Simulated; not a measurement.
# Timings for NpC2: PBE and HSE06

The system is a crystal of composition NpC2. A run at the HSE06 level (3 atoms, 8×8×8 k mesh) finished in 3.8 min, on 2 threads of an Arm Neoverse V1, building on an earlier run. Every run below took under five minutes.

Cell: 3 atoms, space group Fm-3m, edges of 3.870 Å, angles of 60°, 13.66 Å³ per atom. Single points with forces, stress and populations, run with an electronic-structure code. Settings: plane waves to 420 eV with PAW. Hardware for each run: 2 threads of an Arm Neoverse V1.

| Method | k mesh | Gap (eV) | Pressure (GPa) | Net moment (μB) | Wall time | Notes |
| --- | --- | --- | --- | --- | --- | --- |
| PBE+U | 10×10×10 | none | −13.4 | – | 4.1 s | U = 4 eV on Np; no spin polarisation |
| HSE06 | 8×8×8 | none | −13.8 | 1.42 | 3.8 min | spin-polarised; started from an earlier run; also fields on a grid |

No cost ratio is given, since the runs differ in settings.

The HSE06 run was launched with `dft run input.yaml --threads 2 --pin off --max-ram 3072MiB --backend cpu --events-out ev --progress --plain --runs-dir out`.

Times are wall-clock times, each measured once on a shared host, where other jobs can slow it. The program was a development build of December 2026, and later builds may differ in speed. With spin, its times can include a search for a lower state. Some runs may not have reached the lowest state. The results hold for the settings shown, and need not be converged.
